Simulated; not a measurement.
# The cost of calculations on CH4Al2Si

CH4Al2Si (SMILES [AlH]1[CH]2[SiH2][Al]12) has 8 atoms, and is taken here as neutral and with spin multiplicity 1. A run at the CCSD(T)/def2-SVP level (88 basis functions) finished in 2.6 s, on 1 thread of an Intel Xeon 6975P-C (Granite Rapids).

Neighbour distances include: Al–Si 2.38 Å, Al–Al 2.40 Å, Si–C 1.86 Å, Al–C 1.91 to 2.22 Å. Single points, computed with an electronic-structure code. Each one ran with 1 thread of an Intel Xeon 6975P-C (Granite Rapids).
- PBE0 (def2-TZVPD, 202 functions; also forces): 7.2 s; energy −814.42751 hartree, HOMO–LUMO gap 4.12 eV, dipole 1.13 D
- MP2 (def2-TZVPP, 213 functions; 16 frozen orbitals): 5.1 s; energy −813.34837 hartree, correlation energy −0.44380 hartree
- CCSD(T) (def2-SVP, 88 functions; 16 frozen orbitals): 2.6 s; energy −813.01282 hartree, correlation energy −0.42357 hartree

No ratio to PBE0/def2-TZVPD is drawn for MP2/def2-TZVPP or CCSD(T)/def2-SVP, since the runs differ in settings.

The CCSD(T)/def2-SVP run was launched with `dft run input.yaml --threads 1 --pin off --max-ram 2610MiB --events-out events.jsonl --progress --plain --runs-dir runs`.

Each time is the wall time of a single run on a shared host, where other jobs can slow it. The times of the program are those of a development build of December 2026. Unless noted, its times include a search for a lower state from other starts. Results belong to these settings; their convergence is not shown here.
